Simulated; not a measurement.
# Timings for C2H6GeOS: r²SCAN, RPA@PBE0 and more

C2H6GeOS (SMILES C[C](=O)[GeH2][SH]) has 11 atoms, and is taken here as neutral and with spin multiplicity 1. A run at the RPA@PBE0/aug-cc-pVTZ level (385 basis functions) took 81 s, on 4 threads of an Arm Neoverse V2.

Neighbour distances include: Ge–S 2.24 Å, Ge–C 2.02 Å, C–O 1.21 Å, C–C 1.50 Å. Single points, computed with an electronic-structure code. Each one ran with 2 threads of an Intel Xeon at 2.7 GHz.
- MP2 (def2-TZVPP, 267 functions; 17 frozen orbitals): 9.9 s; energy −2628.07193 hartree, correlation energy −0.99551 hartree
- CCSD(T) (def2-SVP, 122 functions; 17 frozen orbitals): 19 s; energy −2627.37814 hartree, correlation energy −0.88498 hartree

No ratio is drawn from the two times, since the runs differ in settings.

Another geometry was used too. Neighbour distances include: Ge–S 2.21 Å, Ge–C 2.04 Å, C–O 1.20 Å, C–C 1.49 Å. Single point, computed with an electronic-structure code. Settings: aug-cc-pVTZ (385 functions). RPA@PBE0 (17 frozen orbitals) took 81 s on 4 threads of an Arm Neoverse V2. Result: energy −2628.51989 hartree, correlation energy −1.44142 hartree.

Another geometry was used too. Neighbour distances include: Ge–S 2.22 Å, Ge–C 2.03 Å, C–O 1.20 Å, C–C 1.49 Å. Single point, computed with an electronic-structure code. Settings: def2-SVP (122 functions); no search from other starts. r²SCAN-D4 took 1.9 s on 2 threads of an Intel Xeon at 2.7 GHz. Result: energy −2629.63038 hartree.

The RPA@PBE0/aug-cc-pVTZ run was launched with `dft run input.yaml --threads 4 --pin off --max-ram 10800MiB --backend cpu --events-out ev --progress --plain --runs-dir out`.

Times are wall-clock times, each measured once on a host shared with other jobs, which makes it rough. The program was a development build of December 2026, and later builds may differ in speed. Unless noted, its times include a search for a lower state from other starts. The results hold for the settings shown, and need not be converged.
